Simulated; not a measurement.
# Timings for MnN2H4: PBE, PBE0 and more

MnN2H4 has 7 atoms, and is taken here with a charge of −1 and with spin multiplicity 5, which need not be its ground state. A run at the PBE0-D4/def2-TZVPD level (158 basis functions) needed 7.0 s, on 4 threads of an AMD EPYC 7571, building on an earlier run. Every run below took under a minute.

Neighbour distances: Mn–N 1.88 Å, N–H 1.01 Å. Single points, run with an electronic-structure code. Settings: def2-TZVPD (158 functions); unrestricted; no search from other starts; started from an earlier run. Each one ran with 4 threads of an AMD EPYC 7571.
- PBE-D4: 5.5 s; energy −1262.65411 hartree
- r²SCAN-D4: 11 s; energy −1262.93458 hartree
- PBE0-D4: 7.0 s; energy −1262.66941 hartree

No ratio to PBE-D4 is drawn for r²SCAN-D4 or PBE0-D4, because of a start from an earlier run. The highest filled level lies above zero in at least one run, where the extra charge is then held only by the finite basis. ⟨S²⟩ of the unrestricted determinant reaches 6.31, against 6.00 for a pure spin state.

The PBE0-D4 run was launched with `dft run in.yaml --threads 4 --pin off --events-out ev --progress --plain --max-ram 3916MiB`.

Each time is the wall time of a single run on a shared host, where other jobs can slow it. The program was a development build of December 2026, and later builds may differ in speed. The results hold for the settings shown, and need not be converged.
